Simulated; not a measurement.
# C3H2P at 2 levels of theory: results, times and hardware

C3H2P (SMILES C#CC=[P-]) has 6 atoms, and is taken here with a charge of −1 and with spin multiplicity 1. A run at the r²SCAN-D4/def2-SVPD level (100 basis functions) took 3.3 s, on 1 thread of an Intel Xeon at 2.5 GHz (Skylake/Cascade Lake).

Neighbour distances: C–P 1.69 Å, C–C 1.21 to 1.40 Å, C–H 1.05 to 1.10 Å. Single points, run with an electronic-structure code. Each one ran with 1 thread of an Intel Xeon at 2.5 GHz (Skylake/Cascade Lake).

| Method | Basis | Energy (hartree) | Wall time | Notes |
| --- | --- | --- | --- | --- |
| r²SCAN-D4 | def2-SVPD (100 functions) | −456.49016 | 3.3 s | no search from other starts |
| HF | STO-3G (26 functions) | −449.93498 | 0.33 s |  |

No ratio is drawn from the two times, since the runs differ in settings.

The r²SCAN-D4/def2-SVPD run was launched with `dft run input.yaml --threads 1 --pin off --max-ram 2610MiB --events-out events.jsonl --progress --plain --runs-dir runs`.

Times are wall-clock times, each measured once on a host shared with other jobs, which makes it rough. The times of the program are those of a development build of December 2026. Unless noted, its times include a search for a lower state from other starts. Results belong to these settings; their convergence is not shown here.
